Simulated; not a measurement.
Timings for C3H10FInSi: PBE, CCSD(T) and more

C3H10FInSi has 16 atoms, and is taken here with a charge of +1 and with spin multiplicity 2. A run at the CCSD(T)/def2-TZVPP level (356 basis functions) needed 1.8 min, on one NVIDIA H100 GPU and 2 threads of an AMD EPYC 7R13 (Zen 3). Every run below took under five minutes.

Neighbour distances include: In–C 2.19 Å, Si–C 1.85 to 1.91 Å, C–F 1.44 Å, C–C 1.50 Å. Single points, run with an electronic-structure code. Settings: unrestricted; core potential. Hardware for each run: one NVIDIA H100 GPU and 2 threads of an AMD EPYC 7R13 (Zen 3).

Method     Basis                       Energy (hartree)  Correlation energy (hartree)  Wall time  Notes
PBE-D4     def2-TZVPP (356 functions)  −699.15284        –                             4.5 s
r²SCAN-D4  def2-TZVPP (356 functions)  −699.49226        –                             6.5 s
B3LYP-D4   def2-TZVPP (356 functions)  −699.67334        –                             4.0 s
PBE0-D4    def2-TZVPP (356 functions)  −699.19606        –                             4.3 s
ωB97M-V    def2-TZVPP (356 functions)  −699.37327        –                             6.0 s
B2PLYP     def2-TZVPP (356 functions)  −699.04148        –                             6.5 s      13 frozen orbitals
MP2        def2-QZVPP (680 functions)  −698.20851        −1.40587                      15 s       13 frozen orbitals
CCSD(T)    def2-TZVPP (356 functions)  −698.04019        −1.25852                      1.8 min    13 frozen orbitals

No ratio to PBE-D4/def2-TZVPP is drawn for the higher levels, because of different settings or searches for a lower state.

The CCSD(T)/def2-TZVPP run was launched with:
    dft run in.yaml --threads 2 --pin off --events-out ev --progress --plain --max-ram 31744MiB --backend cuda --devices 0, --max-vram 18GiB

Each time is the wall time of a single run on a host shared with other jobs, which makes it rough. Other jobs may have used the GPU too. The program was a development build of December 2026, and later builds may differ in speed. Unless noted, its times include a search for a lower state from other starts. Results belong to these settings; their convergence is not shown here.
